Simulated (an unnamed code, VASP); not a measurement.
# Si24O47 at 3 levels of theory: results, times and hardware

The system is a supercell of composition Si24O47. A run at the HSE06 level (71 atoms, 1×1×1 shifted k mesh) took 8.5 s in the unnamed code, on one NVIDIA GB200 GPU and 8 threads of an Arm Neoverse V2.

Cell: 71 atoms, edges of 8.389, 8.389 and 8.036 Å, angles of 90°, 7.96 Å³ per atom. Single points with forces, populations and analysis of states, computed with the unnamed code. Settings: a 1×1×1 shifted k mesh; no spin polarisation; symmetry off.

| Method | Basis | Gap (eV) | Largest force (eV/Å) | Wall time | Hardware |
| --- | --- | --- | --- | --- | --- |
| PBE | PAW, 420 eV | 4.29 | 0.108 | 4.0 s | 1 × NVIDIA H100 + 4 threads, AMD EPYC 7R13 (Zen 3) |
| r²SCAN | PAW, 500 eV | 4.81 | 0.184 | 4.0 s | 1 × NVIDIA H100 + 4 threads, AMD EPYC 7R13 (Zen 3) |
| HSE06 | PAW, 420 eV | 5.56 | 0.244 | 8.5 s | 1 × NVIDIA GB200 + 8 threads, Arm Neoverse V2 |

No ratio to PBE is drawn for r²SCAN or HSE06, since the runs differ in hardware or settings. From PBE to HSE06 the gap goes from 4.29 to 5.56 eV.

Another structure of this composition: 71 atoms, edges of 10.042, 10.042 and 11.019 Å, angles of 90°, 90° and 120°, 13.55 Å³ per atom. Single points with forces and stress, run with VASP 6.6.1. Settings: a 1×1×1 k mesh; no spin polarisation.

| Method | Basis | Gap (eV) | Pressure (GPa) | Largest force (eV/Å) | Notes |
| --- | --- | --- | --- | --- | --- |
| PBE | PAW (O, Si), 520 eV | 5.44 | −0.3 | 0.065 |  |
| r²SCAN | PAW (O, Si), 580 eV | 5.97 | −5.5 | 0.323 |  |
| HSE06 | PAW (O, Si), 520 eV | 6.93 | −5.6 | 0.414 | PRECFOCK = Fast |

The gap is 1.49 eV wider with HSE06 than with PBE.

The HSE06 (unnamed code) run was launched with `dft run in.yaml --threads 8 --pin off --max-ram 118750MiB --runs-dir r --events-out ev --progress --plain --backend cuda --devices 0, --max-vram 170GiB`.

Each time is the wall time of a single run on a host shared with other jobs, which makes it rough. Other jobs may have used the GPU too. The times of the unnamed code are those of a development build of December 2026. Gaps lie between the cell's highest filled and lowest empty level on the k mesh. The 1×1×1 mesh is coarse, and a denser one would cost more. Results belong to these settings; their convergence is not shown here.
